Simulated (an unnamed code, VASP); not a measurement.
# Timings for PdI: LDA, r²SCAN and more

The system is a crystal of composition PdI.

Starting cell: 2 atoms, space group Fm-3m, edges of 3.780 Å, angles of 60°, 19.10 Å³ per atom. Relaxations of cell and atoms, run with VASP 6.6.1. Settings: a 13×13×13 k mesh; no spin polarisation.
- LDA (plane waves to 600 eV with PAW (I, Pd)): 1.7 min with 1 MPI rank on an Intel Xeon 6975P-C (Granite Rapids); relaxed volume 21.67 Å³/atom, no gap
- PBEsol (plane waves to 500 eV with PAW (I, Pd)): 2.4 min with 1 MPI rank on an Intel Xeon; relaxed volume 22.25 Å³/atom, no gap

No ratio is drawn from the two times, since the runs differ in hardware and settings.

Another cell: 2 atoms, space group Fm-3m, edges of 3.956 Å, angles of 60°, 21.89 Å³ per atom. Single point with forces, stress, bands on a path, DOS, Bader charges, populations and fields on a grid, computed with the unnamed code. Settings: plane waves to 500 eV with PAW; a 10×10×10 k mesh; no spin polarisation; started from an earlier run; r²SCAN. Result: no gap, pressure 6.0 GPa.

The r²SCAN run was launched with `dft run input.yaml --threads 1 --pin off --max-ram 2560MiB --backend cpu --events-out ev --progress --plain --runs-dir out`.

Each time is the wall time of a single run on a host shared with other jobs, which makes it rough. Results belong to these settings; their convergence is not shown here.
